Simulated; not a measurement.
Timings for B13P12: r²SCAN and HSE06

The system is a supercell of composition B13P12 with a charge of +2 per cell. A run at the HSE06 level (25 atoms, 1×1×1 shifted k mesh) took 22 s, on one NVIDIA H100 GPU and 4 threads of an AMD EPYC 7R13 (Zen 3).

Cell: 25 atoms, edges of 6.393, 6.393 and 9.589 Å, angles of 60°, 11.08 Å³ per atom. Single points with forces, populations and analysis of states, computed with an electronic-structure code. Settings: a 1×1×1 shifted k mesh; spin-polarised; symmetry off.

Method  Basis        Gap (eV)  Largest force (eV/Å)  Net moment (μB)  Wall time  Hardware
r²SCAN  PAW, 500 eV  0.70      0.236                 1.00             20 s       4 threads, AMD EPYC 7R13 (Zen 3)
HSE06   PAW, 420 eV  –         0.186                 –                22 s       1 × NVIDIA H100 + 4 threads, AMD EPYC 7R13 (Zen 3)

No cost ratio is given, since the runs differ in hardware and settings. At one k point in this cell, the results of HSE06 may be off.

The HSE06 run was launched with:
    dft run in.yaml --threads 4 --pin off --max-ram 61750MiB --runs-dir r --events-out ev --progress --plain --backend cuda --devices 0, --max-vram 37GiB

Each time is the wall time of a single run on a shared host, where other jobs can slow it. Other jobs may have used the GPU too. The program was a development build of December 2026, and later builds may differ in speed. With spin, its times can include a search for a lower state. Gaps lie between the cell's highest filled and lowest empty level on the k mesh. The 1×1×1 mesh is coarse, and a denser one would cost more. The results hold for the settings shown, and need not be converged.
